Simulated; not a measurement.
# C3H8SSeSi: results and run times by method

C3H8SSeSi (SMILES CC1C[Se][SiH2]S1) has 14 atoms, and is taken here as neutral and with spin multiplicity 1. A run at the CCSD(T)/def2-SVP level (150 basis functions) finished in 37 s, on 4 threads of an Arm Neoverse V1. Every run below took under a minute.

Neighbour distances include: Si–Se 2.30 Å, C–Se 1.99 Å, Si–S 2.16 Å, C–S 1.86 Å. Single points, run with an electronic-structure code. Each run used 4 threads of an Arm Neoverse V1.
- MP2 (def2-TZVPP, 337 functions; 22 frozen orbitals): 12 s; energy −3205.77591 hartree, correlation energy −1.08905 hartree
- CCSD(T) (def2-SVP, 150 functions; 22 frozen orbitals): 37 s; energy −3205.00115 hartree, correlation energy −0.98206 hartree

No cost ratio is given, since the runs differ in settings.

Another geometry was used too. Neighbour distances include: Si–Se 2.28 Å, C–Se 1.98 Å, Si–S 2.14 Å, C–S 1.85 Å. Single point, run with an electronic-structure code. Settings: def2-SVP (150 functions); no search from other starts. r²SCAN-D4 took 2.5 s on 4 threads of an Arm Neoverse V1. Result: energy −3207.70310 hartree.

The CCSD(T)/def2-SVP run was launched with `dft run input.yaml --threads 4 --pin off --max-ram 7830MiB --events-out events.jsonl --progress --plain --runs-dir runs`.

Times are wall-clock times, each measured once on a host shared with other jobs, which makes it rough. The times of the program are those of a development build of December 2026. Unless noted, its times include a search for a lower state from other starts. Results belong to these settings; their convergence is not shown here.
